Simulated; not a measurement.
# How long does r²SCAN take for Ta3Sb?

The system is a crystal of composition Ta3Sb. A relaxation of cell and atoms at the r²SCAN level (4 atoms, 4×4×4 k mesh) finished in 17 s, on 1 thread of a virtual AMD Turin (Zen 5). Every run below took under a minute.

Starting cell: 4 atoms, space group Fm-3m, edges of 4.797 Å, angles of 60°, 19.52 Å³ per atom. Relaxations of cell and atoms, computed with an electronic-structure code. Settings: a 4×4×4 k mesh; no spin polarisation.
- PBE (plane waves to 420 eV with PAW): 4.5 s on 1 thread of an Intel Xeon Platinum 8581C (Emerald Rapids); relaxed volume 18.76 Å³/atom, no gap
- r²SCAN (plane waves to 500 eV with PAW): 17 s on 1 thread of a virtual AMD Turin (Zen 5); relaxed volume 18.42 Å³/atom, no gap

No ratio is drawn from the two times, since the runs differ in hardware and settings.

The r²SCAN run was launched with `dft run input.yaml --threads 1 --pin off --max-ram 3072MiB --backend cpu --events-out ev --progress --plain --runs-dir out`.

Each time is the wall time of a single run on a host shared with other jobs, which makes it rough. The times of the program are those of a development build of December 2026. The results hold for the settings shown, and need not be converged.
